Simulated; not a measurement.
# C7H17B: results and run times by method

C7H17B has 25 atoms, and is taken here as neutral and with spin multiplicity 1. A run at the RPA@PBE/def2-TZVP level (350 basis functions) needed 18 s, on 4 threads of an Arm Neoverse V1, building on an earlier run. Every run below took under a minute.

Neighbour distances: C–C 1.54 Å, B–C 1.58 to 1.59 Å, C–H 1.11 to 1.12 Å. Single points, run with an electronic-structure code. Settings: def2-TZVP (350 functions); no search from other starts; started from an earlier run. Each run used 4 threads of an Arm Neoverse V1.

| Method | Energy (hartree) | Correlation energy (hartree) | HOMO–LUMO gap (eV) | Dipole (D) | Wall time | Notes |
| --- | --- | --- | --- | --- | --- | --- |
| PBE-D4 | −301.51146 | – | 4.84 | 0.13 | 7.0 s | also forces |
| r²SCAN-D4 | −301.74910 | – | 5.44 | – | 10 s |  |
| HF | −299.76391 | – | 13.94 | – | 6.0 s |  |
| PBE0-D4 | −301.57405 | – | 7.14 | – | 11 s |  |
| ωB97M-V | −301.75417 | – | 11.30 | – | 24 s |  |
| ωB97X-V | −301.86530 | – | 11.69 | – | 22 s |  |
| MP2 | −301.06148 | −1.29757 | – | – | 11 s | 8 frozen orbitals |
| RPA@PBE | −301.89606 | −2.20508 | – | – | 18 s | 8 frozen orbitals |

No ratio to PBE-D4 is drawn for the higher levels, since the runs differ in settings.

The RPA@PBE run was launched with `dft run in.yaml --threads 4 --pin off --events-out ev --progress --plain --max-ram 4787MiB`.

Each time is the wall time of a single run on a host shared with other jobs, which makes it rough. The times of the program are those of a development build of December 2026. Results belong to these settings; their convergence is not shown here.
